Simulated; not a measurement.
# C3H6BeLi at 2 levels of theory: results, times and hardware

C3H6BeLi has 11 atoms, and is taken here as neutral and with spin multiplicity 2. A run at the r²SCAN-D4/def2-SVP level (90 basis functions) took 3.6 s, on 2 threads of an Arm Neoverse V1. Every run below took under ten seconds.

Neighbour distances include: C–C 1.34 to 1.49 Å, Be–C 1.88 to 2.01 Å, Li–C 2.14 Å, Li–Be 2.20 Å. Single points, computed with an electronic-structure code. Settings: unrestricted. Hardware for each run: 2 threads of an Arm Neoverse V1.

| Method | Basis | Energy (hartree) | Wall time | Notes |
| --- | --- | --- | --- | --- |
| r²SCAN-D4 | def2-SVP (90 functions) | −139.90338 | 3.6 s | no search from other starts |
| HF | STO-3G (31 functions) | −137.37767 | 0.24 s |  |

No ratio is drawn from the two times, since the runs differ in settings.

The r²SCAN-D4/def2-SVP run was launched with `dft run input.yaml --threads 2 --pin off --max-ram 4350MiB --events-out events.jsonl --progress --plain --runs-dir runs`.

Times are wall-clock times, each measured once on a shared host, where other jobs can slow it. The times of the program are those of a development build of December 2026. Unless noted, its times include a search for a lower state from other starts. The results hold for the settings shown, and need not be converged.
